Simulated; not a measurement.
# What HF and r²SCAN cost for C4H8GeS

C4H8GeS (SMILES C=[C]([GeH3])C=CS) has 14 atoms, and is taken here as neutral and with spin multiplicity 1. A run at the r²SCAN-D4/def2-SVP level (146 basis functions) needed 7.2 s, on 2 threads of an Intel Xeon at 2.5 GHz (Skylake/Cascade Lake).

Neighbour distances include: Ge–C 1.96 Å, C–S 1.76 Å, C–C 1.33 to 1.44 Å, Ge–H 1.49 to 1.50 Å. Single points, computed with an electronic-structure code. Each run used 2 threads of an Intel Xeon at 2.5 GHz (Skylake/Cascade Lake).

| Method | Basis | Energy (hartree) | HOMO–LUMO gap (eV) | Wall time | Notes |
| --- | --- | --- | --- | --- | --- |
| r²SCAN-D4 | def2-SVP (146 functions) | −2631.74969 | 3.69 | 7.2 s | no search from other starts |
| HF | STO-3G (55 functions) | −2599.14531 | – | 1.3 s |  |

No ratio is drawn from the two times, since the runs differ in settings.

The r²SCAN-D4/def2-SVP run was launched with `dft run input.yaml --threads 2 --pin off --max-ram 5220MiB --events-out events.jsonl --progress --plain --runs-dir runs`.

Times are wall-clock times, each measured once on a host shared with other jobs, which makes it rough. The times of the program are those of a development build of December 2026. Unless noted, its times include a search for a lower state from other starts. Results belong to these settings; their convergence is not shown here.
